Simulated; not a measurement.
# What HF and r²SCAN cost for C2H7LiO2Si

C2H7LiO2Si (SMILES [Li][O][SiH2]OCC) has 13 atoms, and is taken here as neutral and with spin multiplicity 1. A run at the r²SCAN-D4/def2-SVP level (118 basis functions) took 9.3 s, on 2 threads of an AMD EPYC (Zen 3). Every run below took under ten seconds.

Neighbour distances include: Si–O 1.59 to 1.64 Å, C–O 1.38 Å, C–C 1.52 Å, Li–O 1.60 Å. Single points, run with an electronic-structure code. Hardware for each run: 2 threads of an AMD EPYC (Zen 3).
- r²SCAN-D4 (def2-SVP, 118 functions; no search from other starts): 9.3 s; energy −527.57628 hartree
- HF (STO-3G, 41 functions): 3.0 s; energy −519.59757 hartree

No cost ratio is given, since the runs differ in settings. A busy host probably lengthened the run of HF/STO-3G.

The r²SCAN-D4/def2-SVP run was launched with `dft run input.yaml --threads 2 --pin off --max-ram 4350MiB --events-out events.jsonl --progress --plain --runs-dir runs`.

Each time is the wall time of a single run on a host shared with other jobs, which makes it rough. The times of the program are those of a development build of December 2026. Unless noted, its times include a search for a lower state from other starts. The results hold for the settings shown, and need not be converged.
